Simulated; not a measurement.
Au6O2: results and run times by method

Au6O2 has 8 atoms, and is taken here with a charge of +1 and with spin multiplicity 2. A run at the PBE0-D4/def2-TZVP level (302 basis functions) took 2.2 min, on 4 threads of an Intel Xeon Platinum 8259CL (Cascade Lake). Every run below took under five minutes.

Neighbour distances: Au–Au 2.62 to 3.07 Å, Au–O 1.92 to 2.01 Å. Single points, computed with an electronic-structure code. Settings: def2-TZVP (302 functions); unrestricted; no search from other starts; core potential. Each run used 4 threads of an Intel Xeon Platinum 8259CL (Cascade Lake).

Method     Energy (hartree)  Wall time  Notes
PBE-D4     −964.87490        41 s       started from an earlier run
revPBE-D4  −965.24624        40 s       started from an earlier run
PBE0-D4    −964.52092        2.2 min

No ratio to PBE-D4 is drawn for PBE0-D4, since the runs differ in settings. ⟨S²⟩ of the unrestricted determinant reaches 1.65, against 0.75 for a pure spin state.

The PBE0-D4 run was launched with:
    dft run in.yaml --threads 4 --pin off --events-out ev --progress --plain --max-ram 4787MiB

Times are wall-clock times, each measured once on a host shared with other jobs, which makes it rough. The times of the program are those of a development build of December 2026. Results belong to these settings; their convergence is not shown here.
